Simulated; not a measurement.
# What PBE and r²SCAN cost for Mg3S2

The system is a periodic cell of composition Mg3S2. A run at the r²SCAN level (10 atoms, 10×10×2 k mesh) needed 4.8 min, on 1 thread of an AMD EPYC 9R45 (Zen 5). Every run below took under five minutes.

Cell: 10 atoms, edges of 3.650, 3.649 and 17.312 Å, angles of 90°, 90° and 120°, 19.97 Å³ per atom. Single points with forces, stress, bands on a path, DOS, Bader charges and populations, computed with an electronic-structure code. Settings: a 10×10×2 k mesh; no spin polarisation. Each run used 1 thread of an AMD EPYC 9R45 (Zen 5).

| Method | Basis | Gap (eV) | Pressure (GPa) | Largest force (eV/Å) | Wall time | Notes |
| --- | --- | --- | --- | --- | --- | --- |
| PBE | PAW, 420 eV | none | 0.0 | 0.002 | 3.1 min | also fields on a grid |
| r²SCAN | PAW, 500 eV | none | −1.0 | 0.121 | 4.8 min |  |

No ratio is drawn from the two times, since the runs differ in settings.

The r²SCAN run was launched with `dft run input.yaml --threads 1 --pin off --max-ram 2560MiB --backend cpu --events-out ev --progress --plain --runs-dir out`.

Each time is the wall time of a single run on a shared host, where other jobs can slow it. The program was a development build of December 2026, and later builds may differ in speed. The results hold for the settings shown, and need not be converged.
